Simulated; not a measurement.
# C8H15NO2Ti at 2 levels of theory: results, times and hardware

C8H15NO2Ti has 27 atoms, and is taken here with a charge of +1 and with spin multiplicity 2. A run at the CAM-B3LYP/STO-3G level (88 basis functions) took 3.2 s, on 11 threads of an AMD EPYC 7R13 (Zen 3). Every run below took under a minute.

Neighbour distances include: Ti–O 1.82 to 1.84 Å, Ti–N 1.90 Å, Ti–C 2.37 to 2.94 Å, C–O 1.39 Å. Single point, computed with an electronic-structure code. Settings: STO-3G (88 functions); unrestricted. CAM-B3LYP took 3.2 s on 11 threads of an AMD EPYC 7R13 (Zen 3). Result: energy −1352.97082 hartree.

Another geometry was used too. Neighbour distances include: Ti–O 2.28 to 2.30 Å, Ti–N 2.38 Å, C–O 1.74 Å, C–N 1.80 Å. No bond of normal length joins its 16 pieces, which come within 1.35 Å. The geometry need not be a minimum. Single point with forces, run with an electronic-structure code. Settings: def2-SVP (260 functions); unrestricted; density fitting; scalar-relativistic. PBEsol took 22 s on 11 threads of an AMD EPYC 7R13 (Zen 3). Result: energy −1367.02656 hartree.

The CAM-B3LYP/STO-3G run was launched with `dft run in.yaml --threads 11 --pin off --events-out ev --progress --plain --max-ram 174080MiB --backend cpu`.

Times are wall-clock times, each measured once on a shared host, where other jobs can slow it. The times of the program are those of a development build of December 2026. Unless noted, its times include a search for a lower state from other starts. The results hold for the settings shown, and need not be converged.
